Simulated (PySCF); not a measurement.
# C5H20F2O3Si5 at 2 levels of theory: results, times and hardware

C5H20F2O3Si5 (SMILES C[SiH](CC[Si](F)(F)CC[SiH](O)O[SiH3])O[SiH3]) has 35 atoms, and is taken here as neutral and with spin multiplicity 1. An NMR calculation at the PBE0/6-31G* level (270 basis functions) finished in 2.7 min in PySCF, on 1 thread of an Arm Neoverse V1. Every run below took under five minutes.

Neighbour distances include: Si–F 1.62 Å, Si–O 1.62 to 1.63 Å, Si–C 1.89 to 1.90 Å, C–C 1.53 Å. NMR calculations, run with PySCF 2.14.0 (with in-house routines). Settings: 6-31G* (270 functions); density fitting. Hardware for each run: 1 thread of an Arm Neoverse V1.

| Method | Mean C shielding (ppm) | Mean H shielding (ppm) | HOMO–LUMO gap (eV) | Wall time | Notes |
| --- | --- | --- | --- | --- | --- |
| PBE0 | 187.5 | 29.66 | 8.16 | 2.7 min | also fields on a grid |
| X3LYP | 182.8 | 29.81 | 7.86 | 2.1 min |  |

No ratio is drawn from the two times, since the runs differ in settings.

Times are wall-clock times, each measured once on a host shared with other jobs, which makes it rough. The results hold for the settings shown, and need not be converged.
